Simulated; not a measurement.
# AlBNH3F: results and run times by method

AlBNH3F has 7 atoms, and is taken here with a charge of +1 and with spin multiplicity 1. A run at the CCSD(T)/def2-TZVP level (148 basis functions) needed 13 s, on 1 thread of an Intel Xeon 6975P-C (Granite Rapids). Every run below took under a minute.

Neighbour distances include: Al–F 1.90 Å, Al–N 1.81 Å, Al–B 2.38 Å, B–F 1.52 Å. Single points, computed with an electronic-structure code. Each one ran with 1 thread of an Intel Xeon 6975P-C (Granite Rapids).

| Method | Basis | Energy (hartree) | Correlation energy (hartree) | HOMO–LUMO gap (eV) | Wall time | Notes |
| --- | --- | --- | --- | --- | --- | --- |
| PBE0 | def2-TZVPD (184 functions) | −423.29181 | – | 8.15 | 3.6 s | also forces |
| CCSD(T) | def2-TZVP (148 functions) | −422.83918 | −0.64395 | – | 13 s | 8 frozen orbitals |

No cost ratio is given, since the runs differ in settings.

Another geometry was used too. Neighbour distances include: Al–F 1.78 Å, Al–N 1.84 Å, Al–B 2.32 Å, B–F 1.52 Å. Single point, computed with an electronic-structure code. Settings: def2-SVP (75 functions); no search from other starts. r²SCAN-D4 took 1.0 s on 1 thread of an Intel Xeon 6975P-C (Granite Rapids). Result: energy −423.18371 hartree, HOMO–LUMO gap 6.66 eV.

The CCSD(T)/def2-TZVP run was launched with `dft run input.yaml --threads 1 --pin off --max-ram 2610MiB --events-out events.jsonl --progress --plain --runs-dir runs`.

Each time is the wall time of a single run on a host shared with other jobs, which makes it rough. The program was a development build of December 2026, and later builds may differ in speed. Unless noted, its times include a search for a lower state from other starts. Results belong to these settings; their convergence is not shown here.
